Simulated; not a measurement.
# ZrN: results and run times by method

ZrN has 2 atoms, and is taken here with a charge of +1 and with spin multiplicity 5, which need not be its ground state. A run at the CCSDT(Q)/def2-SVP level (45 basis functions) needed 32 s, on 1 thread of an Arm Neoverse V2. Every run below took under a minute.

Neighbour distances: Zr–N 1.74 Å. Single points, computed with an electronic-structure code. Settings: unrestricted; core potential.

| Method | Basis | Energy (hartree) | Correlation energy (hartree) | Wall time | Hardware | Notes |
| --- | --- | --- | --- | --- | --- | --- |
| PBE | def2-SVP (45 functions) | −101.17805 | – | 7.5 s | 1 thread, Arm Neoverse V2 |  |
| B97M-V | def2-SVP (45 functions) | −101.23092 | – | 46 s | 1 thread, Arm Neoverse V2 |  |
| r²SCAN | def2-SVP (45 functions) | −101.22886 | – | 20 s | 1 thread, Arm Neoverse V2 |  |
| HF | def2-SVP (45 functions) | −100.52444 | – | 1.1 s | 1 thread, Arm Neoverse V2 |  |
| B3LYP | def2-SVP (45 functions) | −101.24462 | – | 6.0 s | 1 thread, Arm Neoverse V2 |  |
| PBE0 | def2-SVP (45 functions) | −101.16096 | – | 5.5 s | 1 thread, Arm Neoverse V2 |  |
| ωB97M-V | def2-SVP (45 functions) | −101.13053 | – | 26 s | 1 thread, Arm Neoverse V2 |  |
| B2PLYP | def2-SVP (45 functions) | −101.02178 | – | 9.0 s | 1 thread, Arm Neoverse V2 | 5 frozen orbitals |
| MP2 | def2-SVP (45 functions) | −100.65874 | −0.13429 | 3.3 s | 1 thread, Arm Neoverse V2 | 5 frozen orbitals; also forces |
| RPA@PBE | def2-SVP (45 functions) | −100.77805 | −0.27689 | 11 s | 1 thread, Arm Neoverse V2 | 5 frozen orbitals |
| CCSD(T) | def2-SVP (45 functions) | −100.68345 | −0.15901 | 9.5 s | 1 thread, Arm Neoverse V2 | 5 frozen orbitals |
| CCSD(T) | def2-TZVPP (87 functions) | −100.80490 | −0.19588 | 40 s | 1 × NVIDIA H100 + 2 threads, AMD EPYC 7R13 (Zen 3) | 5 frozen orbitals |
| CCSDT(Q) | def2-SVP (45 functions) | −100.68473 | −0.16029 | 32 s | 1 thread, Arm Neoverse V2 | 5 frozen orbitals |

No ratio to PBE/def2-SVP is drawn for the higher levels, because of different hardware or settings or searches for a lower state. CCSDT(Q)/def2-SVP lies 1.28 millihartree below CCSD(T)/def2-SVP.

The CCSDT(Q)/def2-SVP run was launched with `dft run in.yaml --threads 1 --pin off --events-out ev --progress --plain --max-ram 2393MiB`.

Times are wall-clock times, each measured once on a host shared with other jobs, which makes it rough. Other jobs may have used the GPU too. The times of the program are those of a development build of December 2026. Unless noted, its times include a search for a lower state from other starts. Results belong to these settings; their convergence is not shown here.
